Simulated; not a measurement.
# How long does CCSD(T) take for C2H8ClNO2Zr?

C2H8ClNO2Zr has 15 atoms, and is taken here with a charge of +1 and with spin multiplicity 2. A run at the CCSD(T)/def2-TZVPP level (365 basis functions) finished in 5.6 min, on one NVIDIA H100 GPU and 2 threads of an AMD EPYC 7R13 (Zen 3). Every run below took under ten minutes.

Neighbour distances include: Zr–Cl 2.39 Å, Zr–O 1.91 Å, Zr–N 2.03 Å, C–O 1.39 Å. Single points, run with an electronic-structure code. Settings: unrestricted; core potential. Each run used one NVIDIA H100 GPU and 2 threads of an AMD EPYC 7R13 (Zen 3).

| Method | Basis | Energy (hartree) | Correlation energy (hartree) | Wall time | Notes |
| --- | --- | --- | --- | --- | --- |
| PBE-D4 | def2-TZVPP (365 functions) | −793.04514 | – | 17 s |  |
| r²SCAN-D4 | def2-TZVPP (365 functions) | −793.38514 | – | 17 s |  |
| B3LYP-D4 | def2-TZVPP (365 functions) | −793.59068 | – | 15 s |  |
| PBE0-D4 | def2-TZVPP (365 functions) | −793.04889 | – | 10 s |  |
| ωB97M-V | def2-TZVPP (365 functions) | −793.29622 | – | 12 s |  |
| B2PLYP | def2-TZVPP (365 functions) | −793.09869 | – | 18 s | 10 frozen orbitals |
| MP2 | def2-QZVPP (676 functions) | −792.38992 | −1.67045 | 25 s | 10 frozen orbitals |
| CCSD(T) | def2-TZVPP (365 functions) | −792.33334 | −1.64446 | 5.6 min | 10 frozen orbitals |

No ratio to PBE-D4/def2-TZVPP is drawn for the higher levels, because of different settings or searches for a lower state. A busy host probably lengthened the runs of MP2/def2-QZVPP and CCSD(T)/def2-TZVPP.

The CCSD(T)/def2-TZVPP run was launched with `dft run in.yaml --threads 2 --pin off --events-out ev --progress --plain --max-ram 32768MiB --backend cuda --devices 0, --max-vram 18GiB`.

Times are wall-clock times, each measured once on a host shared with other jobs, which makes it rough. Other jobs may have used the GPU too. The times of the program are those of a development build of December 2026. Unless noted, its times include a search for a lower state from other starts. The results hold for the settings shown, and need not be converged.
